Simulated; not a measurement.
# What PBE and B3LYP cost for C8H18AlN

C8H18AlN has 28 atoms, and is taken here with a charge of −1 and with spin multiplicity 2. A run at the B3LYP-D4/def2-TZVP level (424 basis functions) took 3.3 min, on 6 threads of an Arm Neoverse V2, building on an earlier run. Every run below took under ten minutes.

Neighbour distances: Al–C 1.99 to 2.13 Å, C–N 1.16 to 1.41 Å, C–C 1.53 Å, C–H 1.10 to 1.11 Å. Single points, computed with an electronic-structure code. Settings: def2-TZVP (424 functions); unrestricted; no search from other starts. Each one ran with 6 threads of an Arm Neoverse V2.
- PBE-D4 (started from an earlier run): 49 s; energy −612.32667 hartree
- B3LYP-D4 (started from an earlier run): 3.3 min; energy −613.03867 hartree
- PBE0-D4: 6.8 min; energy −612.40084 hartree

No ratio to PBE-D4 is drawn for B3LYP-D4 or PBE0-D4, because of different settings or a start from an earlier run. The highest filled level lies above zero in at least one run, where the extra charge is then held only by the finite basis.

The B3LYP-D4 run was launched with `dft run in.yaml --threads 6 --pin off --events-out ev --progress --plain --max-ram 7833MiB`.

Each time is the wall time of a single run on a host shared with other jobs, which makes it rough. The program was a development build of December 2026, and later builds may differ in speed. The results hold for the settings shown, and need not be converged.
